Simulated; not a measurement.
# In2SiS5 at 2 levels of theory: results, times and hardware

The system is a crystal of composition In2SiS5. A run at the r²SCAN level (8 atoms, 6×6×4 k mesh) took 81 s, on 1 thread of an Arm Neoverse V1. Every run below took under five minutes.

Cell: 8 atoms, space group C2, edges of 6.374, 6.374 and 8.297 Å, angles of 122.5°, 122.5° and 53°, 26.89 Å³ per atom. Single points, run with an electronic-structure code. Settings: a 6×6×4 k mesh; no spin polarisation. Hardware for each run: 1 thread of an Arm Neoverse V1.

| Method | Basis | Gap (eV) | Pressure (GPa) | Largest force (eV/Å) | Wall time | Notes |
| --- | --- | --- | --- | --- | --- | --- |
| PBE | PAW, 420 eV | 1.47 | – | – | 2.3 min | started from an earlier run; also bands on a path |
| r²SCAN | PAW, 500 eV | 1.87 | −1.8 | 0.252 | 81 s | also forces and stress |

No ratio is drawn from the two times, since the runs differ in settings.

The r²SCAN run was launched with `dft run input.yaml --threads 1 --pin off --max-ram 2560MiB --backend cpu --events-out ev --progress --plain --runs-dir out`.

Each time is the wall time of a single run on a host shared with other jobs, which makes it rough. The program was a development build of December 2026, and later builds may differ in speed. Gaps are read on the k mesh, which can miss the band edges. Results belong to these settings; their convergence is not shown here.
